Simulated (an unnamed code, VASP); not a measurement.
# How long does HSE06 take for MgGa14N16?

The system is a supercell of composition MgGa14N16 with a charge of −4 per cell. A run at the HSE06 level (31 atoms, 1×1×1 shifted k mesh) needed 34 s in the unnamed code, on 8 threads of an Intel Xeon Platinum 8375C (Ice Lake).

Cell: 31 atoms, edges of 6.437, 6.437 and 10.487 Å, angles of 90°, 90° and 120°, 12.14 Å³ per atom. Single points with forces, computed with the unnamed code. Settings: no spin polarisation. Hardware for each run: 8 threads of an Intel Xeon Platinum 8375C (Ice Lake).
- LDA (plane waves to 420 eV with PAW (an earlier set); 1×1×1 shifted mesh): 2.6 s; gap 2.63 eV, largest force 0.483 eV/Å
- PBE (plane waves to 420 eV with PAW (an earlier set); 2×2×2 shifted mesh): 8.2 s; gap 1.47 eV, largest force 0.299 eV/Å
- r²SCAN (plane waves to 500 eV with PAW (an earlier set); 1×1×1 shifted mesh): 4.9 s; gap 3.13 eV, largest force 0.371 eV/Å
- HSE06 (plane waves to 420 eV with PAW (an earlier set); 1×1×1 shifted mesh): 34 s; gap 4.15 eV, largest force 0.425 eV/Å

With matching settings and hardware, HSE06 took about 13 times as long as LDA. No ratio to LDA is drawn for r²SCAN, since the runs differ in settings. From LDA to HSE06 the gap goes from 2.63 to 4.15 eV. At one k point in this cell, the results of HSE06 may be off.

Cell: 31 atoms, edges of 6.437, 6.437 and 10.487 Å, angles of 90°, 90° and 120°, 12.14 Å³ per atom. Its atoms' positions may differ from those above. Single points with forces and stress, computed with VASP 6.6.1. Settings: a 1×1×1 k mesh; no spin polarisation.
- PBE (plane waves to 520 eV with PAW (Ga_d, Mg, N)): largest force 0.036 eV/Å
- r²SCANh (plane waves to 580 eV with PAW (Ga_d, Mg, N); PRECFOCK = Fast): largest force 0.327 eV/Å

The HSE06 run was launched with `dft run input.yaml --threads 8 --pin off --max-ram 18841MiB --backend cpu --events-out ev --progress --plain --runs-dir out`.

Each time is the wall time of a single run on a shared host, where other jobs can slow it. The times of the unnamed code are those of a development build of December 2026. Gaps lie between the cell's highest filled and lowest empty level on the k mesh. The 1×1×1 mesh is coarse, and a denser one would cost more. The results hold for the settings shown, and need not be converged.
